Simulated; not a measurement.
# How long does PBE0 take for C2H12OSi3?

C2H12OSi3 has 18 atoms, and is taken here as neutral and with spin multiplicity 1. A geometry optimisation at the PBE0-D4/STO-3G level (54 basis functions) needed 1.7 min, on 1 thread of an Arm Neoverse V2.

Neighbour distances at the start include: Si–Si 2.22 Å, Si–O 1.68 Å, Si–C 1.87 Å, Si–H 1.46 Å. Geometry optimisation, run with an electronic-structure code. Settings: STO-3G (54 functions). PBE0-D4 took 1.7 min on 1 thread of an Arm Neoverse V2. Result: energy −1014.66042 hartree, dipole 0.64 D.

Neighbour distances at the start include: Si–Si 2.22 Å, Si–O 1.68 Å, Si–C 1.87 Å, Si–H 1.46 Å. Geometry optimisation, computed with an electronic-structure code. Settings: STO-3G (54 functions). r²SCAN took 3.4 min on 1 thread of an AMD EPYC 7R43 (Zen 3). Result: energy −1015.02551 hartree, dipole 0.57 D.

The PBE0-D4 run was launched with `dft run input.yaml --threads 1 --pin off --max-ram 2048MiB --backend cpu --events-out ev --progress --plain --runs-dir out`.

Times are wall-clock times, each measured once on a shared host, where other jobs can slow it. The times of the program are those of a development build of December 2026. Unless noted, its times include a search for a lower state from other starts. The results hold for the settings shown, and need not be converged.
